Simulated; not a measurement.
# What HF and r²SCAN cost for AlGeSiNH

AlGeSiNH has 5 atoms, and is taken here as neutral and with spin multiplicity 2. A run at the r²SCAN-D4/def2-SVP level (87 basis functions) finished in 8.7 s, on 1 thread of an AMD EPYC 7R43 (Zen 3).

Neighbour distances include: Ge–Si 2.52 Å, Al–Ge 2.57 Å, Ge–N 2.34 Å, Si–N 1.65 Å. Single points, run with an electronic-structure code. Settings: unrestricted. Each one ran with 1 thread of an AMD EPYC 7R43 (Zen 3).

| Method | Basis | Energy (hartree) | Wall time | Notes |
| --- | --- | --- | --- | --- |
| r²SCAN-D4 | def2-SVP (87 functions) | −2663.68824 | 8.7 s | no search from other starts |
| HF | STO-3G (42 functions) | −2630.58608 | 5.4 s |  |

No cost ratio is given, since the runs differ in settings. ⟨S²⟩ of the unrestricted determinant reaches 1.11, against 0.75 for a pure spin state.

The r²SCAN-D4/def2-SVP run was launched with `dft run input.yaml --threads 1 --pin off --max-ram 2610MiB --events-out events.jsonl --progress --plain --runs-dir runs`.

Each time is the wall time of a single run on a shared host, where other jobs can slow it. The times of the program are those of a development build of December 2026. Unless noted, its times include a search for a lower state from other starts. The results hold for the settings shown, and need not be converged.
